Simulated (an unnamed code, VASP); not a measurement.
# SrMg2Bi2: results and run times by method

The system is a crystal of composition SrMg2Bi2. A relaxation of cell and atoms at the r²SCAN+rVV10 level (5 atoms, 8×8×8 k mesh) finished in 1.7 min in the unnamed code, on 2 threads of an Arm Neoverse V2.

Starting cell: 5 atoms, space group I4/mmm, edges of 8.008 Å, angles of 147.1°, 147.1° and 47.3°, 30.23 Å³ per atom. Relaxation of cell and atoms, run with the unnamed code. Settings: plane waves to 500 eV with PAW; an 8×8×8 k mesh; no spin polarisation. r²SCAN+rVV10 took 1.7 min on 2 threads of an Arm Neoverse V2. Result: relaxed volume 30.60 Å³/atom, gap 0.39 eV.

The cell is the same as at the start above. Single point with forces and stress, run with VASP 6.6.1. Settings: plane waves to 600 eV with PAW (Bi_d, Mg, Sr_sv); a 6×6×6 k mesh; no spin polarisation; PBEsol. Result: no gap, pressure 0.0 GPa, largest force 0.014 eV/Å.

The r²SCAN+rVV10 run was launched with `dft run input.yaml --threads 2 --pin off --max-ram 2211MiB --backend cpu --events-out ev --progress --plain --runs-dir out`.

Each time is the wall time of a single run on a host shared with other jobs, which makes it rough. The times of the unnamed code are those of a development build of December 2026. Gaps are read on the k mesh, which can miss the band edges. The results hold for the settings shown, and need not be converged.
